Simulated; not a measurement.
# Ca7PbS8: results and run times by method

The system is a periodic cell of composition Ca7PbS8. A run at the HSE06 level (64 atoms, 1×1×1 shifted k mesh) needed 40 s, on one NVIDIA H100 GPU and 4 threads of an AMD EPYC 7R13 (Zen 3). Every run below took under a minute.

Cell: 64 atoms, edges of 11.349 Å, angles of 90°, 22.84 Å³ per atom. Single point with forces, populations and analysis of states, run with an electronic-structure code. Settings: plane waves to 420 eV with PAW; a 1×1×1 shifted k mesh; no spin polarisation; symmetry off. HSE06 took 40 s on one NVIDIA H100 GPU and 4 threads of an AMD EPYC 7R13 (Zen 3). Result: gap 3.45 eV, largest force 0.027 eV/Å.

Starting cell: 64 atoms, edges of 11.330 Å, angles of 90°, 22.73 Å³ per atom. Relaxation of the atoms and part of the cell, run with an electronic-structure code. Further output: populations. Settings: plane waves to 420 eV with PAW; a 1×1×1 shifted k mesh; no spin polarisation; symmetry off. PBEsol took 6.0 s on one NVIDIA H100 GPU and 4 threads of an AMD EPYC 7R13 (Zen 3). Result: relaxed volume 22.84 Å³/atom, gap 2.53 eV.

The HSE06 run was launched with `dft run in.yaml --threads 4 --pin off --max-ram 42750MiB --runs-dir r --events-out ev --progress --plain --backend cuda --devices 0, --max-vram 37GiB`.

Times are wall-clock times, each measured once on a shared host, where other jobs can slow it. Other jobs may have used the GPU too. The program was a development build of December 2026, and later builds may differ in speed. Gaps are read on the k mesh, which can miss the band edges. Results belong to these settings; their convergence is not shown here.
